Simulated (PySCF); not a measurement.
# The cost of calculations on C8H12O

C8H12O (SMILES O=CC1CCCC12CC2) has 21 atoms, and is taken here as neutral and with spin multiplicity 1. A run at the PBE0/def2-SVP level (186 basis functions) finished in 42 s in PySCF, on 1 thread of an Intel Xeon at 2.5 GHz. Every run below took under five minutes.

Neighbour distances: C–O 1.20 Å, C–C 1.50 to 1.54 Å, C–H 1.08 to 1.11 Å. NMR calculation, computed with PySCF 2.14.0 (with in-house routines). Settings: 6-31G* (150 functions); density fitting. WP04 took 63 s on 1 thread of an Intel Xeon at 2.5 GHz. Result: mean C shielding 136.2 ppm, mean H shielding 30.55 ppm, HOMO–LUMO gap 5.52 eV.

The geometry is the same as above. Single point, computed with PySCF 2.14.0 (with in-house routines). Settings: def2-SVP (186 functions); density fitting. PBE0 took 42 s on 1 thread of an Intel Xeon at 2.5 GHz. Result: energy −386.52914 hartree, HOMO–LUMO gap 6.64 eV, dipole 2.42 D.

Times are wall-clock times, each measured once on a shared host, where other jobs can slow it. The results hold for the settings shown, and need not be converged.
